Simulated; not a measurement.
# CH5AlFNS at 12 levels of theory: results, times and hardware

CH5AlFNS has 10 atoms, and is taken here as neutral and with spin multiplicity 1. A run at the CCSD(T)/def2-TZVPP level (247 basis functions) finished in 2.5 min, on 4 threads of an Arm Neoverse V2. Every run below took under five minutes.

Neighbour distances include: C–S 1.69 Å, Al–F 1.68 Å, Al–C 2.11 Å, C–N 1.30 Å. Single points, computed with an electronic-structure code. Hardware for each run: 4 threads of an Arm Neoverse V2.

| Method | Basis | Energy (hartree) | Correlation energy (hartree) | HOMO–LUMO gap (eV) | Dipole (D) | Wall time | Notes |
| --- | --- | --- | --- | --- | --- | --- | --- |
| LDA | def2-TZVPP (247 functions) | −832.59632 | – | 2.85 | – | 1.4 s |  |
| BLYP-D4 | def2-TZVPP (247 functions) | −836.46088 | – | 3.09 | – | 2.1 s |  |
| B97M-V | def2-TZVPP (247 functions) | −836.28829 | – | 3.66 | – | 9.5 s |  |
| r²SCAN-D4 | def2-TZVPP (247 functions) | −836.33759 | – | 3.48 | 7.85 | 5.5 s | also forces |
| HF | STO-3G (38 functions) | −824.24914 | – | – | 7.56 | 0.20 s | also forces |
| HSE06-D4 | def2-TZVPP (247 functions) | −836.00386 | – | 4.49 | – | 3.6 s |  |
| PBE0-D4 | def2-TZVPP (247 functions) | −836.02709 | – | 5.28 | – | 3.3 s |  |
| r²SCAN0-D4 | def2-TZVPP (247 functions) | −836.30103 | – | 5.58 | – | 6.0 s |  |
| PBE-QIDH | def2-TZVPP (247 functions) | −835.82077 | – | – | – | 6.5 s | 13 frozen orbitals |
| MP2 | def2-QZVPP (461 functions) | −835.25351 | −0.95282 | – | – | 22 s | 13 frozen orbitals |
| RPA@PBE | def2-TZVPP (247 functions) | −835.65046 | −1.44735 | – | – | 7.0 s | 13 frozen orbitals |
| CCSD(T) | def2-TZVPP (247 functions) | −835.23280 | −0.96027 | – | – | 2.5 min | 13 frozen orbitals |

At the same numerical settings on the same kind of machine, PBE-QIDH/def2-TZVPP took about 4.8 times as long as LDA/def2-TZVPP, RPA@PBE/def2-TZVPP about 5.2 times and CCSD(T)/def2-TZVPP about 110 times. No ratio to LDA/def2-TZVPP is drawn for r²SCAN-D4/def2-TZVPP or MP2/def2-QZVPP, since the runs differ in settings.

The CCSD(T)/def2-TZVPP run was launched with `dft run in.yaml --threads 4 --pin off --events-out ev --progress --plain --max-ram 10444MiB`.

Times are wall-clock times, each measured once on a shared host, where other jobs can slow it. The program was a development build of December 2026, and later builds may differ in speed. Unless noted, its times include a search for a lower state from other starts. The results hold for the settings shown, and need not be converged.
